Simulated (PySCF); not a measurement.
The cost of calculations on Ge2SiH7F

Ge2SiH7F (SMILES [F][GeH2][GeH2][SiH3]) has 11 atoms, and is taken here as neutral and with spin multiplicity 1. An NMR calculation at the B3LYP/pcSseg-1 level (158 basis functions) needed 32 s in PySCF, on 1 thread of an Arm Neoverse N1.

Neighbour distances include: Ge–Ge 2.42 Å, Ge–Si 2.38 Å, Ge–F 1.76 Å, Ge–H 1.54 Å. NMR calculations, run with PySCF 2.14.0 (with in-house routines). Settings: pcSseg-1 (158 functions); density fitting.

Method  Mean H shielding (ppm)  HOMO–LUMO gap (eV)  Wall time  Hardware
KT3     27.08                   5.55                38 s       1 thread, Arm Neoverse N1
PBE     26.70                   5.46                37 s       1 thread, Arm Neoverse N1
B3LYP   27.05                   6.96                32 s       1 thread, Arm Neoverse N1
PBE0    26.90                   7.36                15 s       1 thread, Intel Xeon 6975P-C (Granite Rapids)

On like hardware and at like settings, B3LYP took about 0.85 times as long as PBE. A ratio under one can come from fewer iterations or a quieter host. No ratio to PBE is drawn for PBE0, since the runs differ in hardware.

Times are wall-clock times, each measured once on a shared host, where other jobs can slow it. Results belong to these settings; their convergence is not shown here.
